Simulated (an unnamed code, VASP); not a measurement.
# B16N16H at 2 levels of theory: results, times and hardware

The system is a slab of composition B16N16H. A relaxation of the atoms at the r²SCAN level (33 atoms, 1×1×1 k mesh) took 5.1 min in the unnamed code, on 4 threads of an Intel Xeon Platinum 8488C (Sapphire Rapids).

Starting cell: 33 atoms, edges of 10.040, 10.040 and 12.000 Å, angles of 90°, 90° and 120°. Relaxation of the atoms, run with the unnamed code. Settings: plane waves to 500 eV with PAW; a 1×1×1 k mesh; spin-polarised. r²SCAN took 5.1 min on 4 threads of an Intel Xeon Platinum 8488C (Sapphire Rapids). Result: gap 1.67 eV, net moment 1.00 μB.

Another structure of this composition: 33 atoms, edges of 10.040, 10.040 and 13.000 Å, angles of 90°, 90° and 120°. Single point with forces, stress and populations, computed with VASP 6.6.1. Settings: plane waves to 520 eV with PAW (B, H, N); a 2×2×1 k mesh; spin-polarised; LDA. Result: no gap, largest force 0.050 eV/Å.

The r²SCAN run was launched with `dft run input.yaml --threads 4 --pin off --max-ram 10240MiB --backend cpu --events-out ev --progress --plain --runs-dir out`.

Each time is the wall time of a single run on a host shared with other jobs, which makes it rough. The times of the unnamed code are those of a development build of December 2026. Gaps lie between the cell's highest filled and lowest empty level on the k mesh. The 1×1×1 and 2×2×1 meshes are coarse, and a denser one would cost more. Results belong to these settings; their convergence is not shown here.
